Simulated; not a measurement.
CH7BO3Si at 8 levels of theory: results, times and hardware

CH7BO3Si (SMILES BO[Si](C)(O)O) has 13 atoms, and is taken here as neutral and with spin multiplicity 1. A run at the CCSD(T)/def2-TZVPP level (295 basis functions) finished in 7.0 s, on one NVIDIA H100 GPU and 2 threads of an AMD EPYC 7R13 (Zen 3). Every run below took under ten seconds.

Neighbour distances include: Si–O 1.63 to 1.65 Å, Si–C 1.84 Å, B–O 1.34 Å, O–H 0.96 Å. Single points, run with an electronic-structure code. Each one ran with one NVIDIA H100 GPU and 2 threads of an AMD EPYC 7R13 (Zen 3).

Method     Basis                       Energy (hartree)  Correlation energy (hartree)  HOMO–LUMO gap (eV)  Dipole (D)  Wall time  Notes
PBE-D4     def2-TZVPP (295 functions)  −582.18644        –                             5.26                1.95        2.2 s      also forces
r²SCAN-D4  def2-TZVPP (295 functions)  −582.50291        –                             6.00                1.89        2.4 s      also forces
PBE0-D4    def2-TZVPP (295 functions)  −582.23264        –                             7.75                –           2.0 s
ωB97M-V    def2-TZVPP (295 functions)  −582.55756        –                             11.98               1.85        3.6 s      also forces
ωB97X-V    def2-TZVPP (295 functions)  −582.53908        –                             12.40               –           2.5 s
B2PLYP     def2-TZVPP (295 functions)  −582.35389        –                             –                   –           2.2 s      10 frozen orbitals
MP2        def2-QZVPP (565 functions)  −581.73079        −1.19316                      –                   –           5.5 s      10 frozen orbitals
CCSD(T)    def2-TZVPP (295 functions)  −581.69749        −1.18409                      –                   –           7.0 s      10 frozen orbitals

No ratio to PBE-D4/def2-TZVPP is drawn for the higher levels, because of different settings or a GPU on a shared host.

The CCSD(T)/def2-TZVPP run was launched with:
    dft run in.yaml --threads 2 --pin off --events-out ev --progress --plain --max-ram 22528MiB --backend cuda --devices 0, --max-vram 18GiB

Each time is the wall time of a single run on a shared host, where other jobs can slow it. Other jobs may have used the GPU too. The program was a development build of December 2026, and later builds may differ in speed. Unless noted, its times include a search for a lower state from other starts. The results hold for the settings shown, and need not be converged.
